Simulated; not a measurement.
# What PBE and PBE0 cost for Cu4H7

Cu4H7 has 11 atoms, and is taken here with a charge of −1 and with spin multiplicity 3, which need not be its ground state. A run at the PBE0-D4/def2-TZVPD level (255 basis functions) took 26 s, on 4 threads of an Arm Neoverse V1. Every run below took under a minute.

Neighbour distances: Cu–Cu 2.37 to 2.62 Å, Cu–H 1.56 to 1.88 Å. Single points, computed with an electronic-structure code. Settings: def2-TZVPD (255 functions); unrestricted; no search from other starts. Hardware for each run: 4 threads of an Arm Neoverse V1.

| Method | Energy (hartree) | Wall time | Notes |
| --- | --- | --- | --- |
| PBE-D4 | −6565.36874 | 16 s | started from an earlier run |
| r²SCAN-D4 | −6566.29724 | 40 s | started from an earlier run |
| PBE0-D4 | −6565.32390 | 26 s |  |

No ratio to PBE-D4 is drawn for r²SCAN-D4 or PBE0-D4, because of different settings or a start from an earlier run. The highest filled level lies above zero in at least one run, where the extra charge is then held only by the finite basis.

The PBE0-D4 run was launched with `dft run in.yaml --threads 4 --pin off --events-out ev --progress --plain --max-ram 4787MiB`.

Each time is the wall time of a single run on a host shared with other jobs, which makes it rough. The program was a development build of December 2026, and later builds may differ in speed. Results belong to these settings; their convergence is not shown here.
